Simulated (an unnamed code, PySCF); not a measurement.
# How long does CCSD(T) take for C5H10N2?

C5H10N2 (SMILES CCN=C(C)C=N) has 17 atoms, and is taken here as neutral and with spin multiplicity 1. A run at the CCSD(T)/def2-SVP level (148 basis functions) needed 31 s in the unnamed code, on 4 threads of an Arm Neoverse V2.

Neighbour distances: C–N 1.27 to 1.45 Å, C–C 1.49 to 1.52 Å, N–H 1.03 Å, C–H 1.10 to 1.11 Å. Single points, computed with the unnamed code. Each one ran with 4 threads of an Arm Neoverse V2.

| Method | Basis | Energy (hartree) | Correlation energy (hartree) | Wall time | Notes |
| --- | --- | --- | --- | --- | --- |
| MP2 | def2-TZVPP (357 functions) | −305.38702 | −1.24430 | 9.9 s | 7 frozen orbitals |
| CCSD(T) | def2-SVP (148 functions) | −304.92828 | −1.12649 | 31 s | 7 frozen orbitals |

No ratio is drawn from the two times, since the runs differ in settings.

Another geometry was used too. Neighbour distances: C–N 1.26 to 1.43 Å, C–C 1.47 to 1.52 Å, N–H 1.02 Å, C–H 1.08 to 1.10 Å. NMR calculation with field gradients and fields on a grid, computed with PySCF 2.14.0 (with in-house routines). Settings: pcSseg-1 (169 functions); density fitting; PBE0. Result: mean C shielding 99.7 ppm, mean H shielding 27.89 ppm, HOMO–LUMO gap 5.78 eV.

Neighbour distances: C–N 1.26 to 1.43 Å, C–C 1.47 to 1.52 Å, N–H 1.02 Å, C–H 1.08 to 1.10 Å. Single point, computed with the unnamed code. Settings: def2-SVP (148 functions); no search from other starts. r²SCAN-D4 took 1.6 s on 4 threads of an Arm Neoverse V2. Result: energy −305.61110 hartree.

The CCSD(T)/def2-SVP run was launched with `dft run input.yaml --threads 4 --pin off --max-ram 7830MiB --events-out events.jsonl --progress --plain --runs-dir runs`.

Each time is the wall time of a single run on a host shared with other jobs, which makes it rough. The unnamed code was a development build of December 2026, and later builds may differ in speed. Unless noted, its times include a search for a lower state from other starts. The results hold for the settings shown, and need not be converged.
